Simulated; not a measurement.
# How long does CCSD(T) take for CHBO2?

CHBO2 (SMILES O=C[B][O-]) has 5 atoms, and is taken here with a charge of −1 and with spin multiplicity 2. A run at the CCSD(T)/def2-SVPD level (94 basis functions) finished in 6.9 s, on 2 threads of an Arm Neoverse V2. Every run below took under ten seconds.

Neighbour distances: C–O 1.29 Å, B–O 1.24 Å, B–C 1.50 Å, C–H 1.12 Å. Single points, run with an electronic-structure code. Settings: unrestricted. Each run used 2 threads of an Arm Neoverse V2.
- PBE0 (def2-TZVPD, 163 functions; also forces): 2.7 s; energy −213.90397 hartree
- MP2 (def2-TZVPPD, 171 functions; 4 frozen orbitals): 2.6 s; energy −213.69592 hartree, correlation energy −0.71535 hartree
- CCSD(T) (def2-SVPD, 94 functions; 4 frozen orbitals): 6.9 s; energy −213.37174 hartree, correlation energy −0.63219 hartree

No ratio to PBE0/def2-TZVPD is drawn for MP2/def2-TZVPPD or CCSD(T)/def2-SVPD, since the runs differ in settings. The highest filled level lies above zero in at least one run, where the extra charge is then held only by the finite basis.

Another geometry was used too. Neighbour distances: C–O 1.30 Å, B–O 1.23 Å, B–C 1.48 Å, C–H 1.13 Å. Single point, computed with an electronic-structure code. Settings: def2-SVPD (94 functions); unrestricted; no search from other starts. r²SCAN-D4 took 1.4 s on 2 threads of an Arm Neoverse V2. Result: energy −213.79853 hartree.

The CCSD(T)/def2-SVPD run was launched with `dft run input.yaml --threads 2 --pin off --max-ram 4350MiB --events-out events.jsonl --progress --plain --runs-dir runs`.

Times are wall-clock times, each measured once on a shared host, where other jobs can slow it. The times of the program are those of a development build of December 2026. Unless noted, its times include a search for a lower state from other starts. The results hold for the settings shown, and need not be converged.
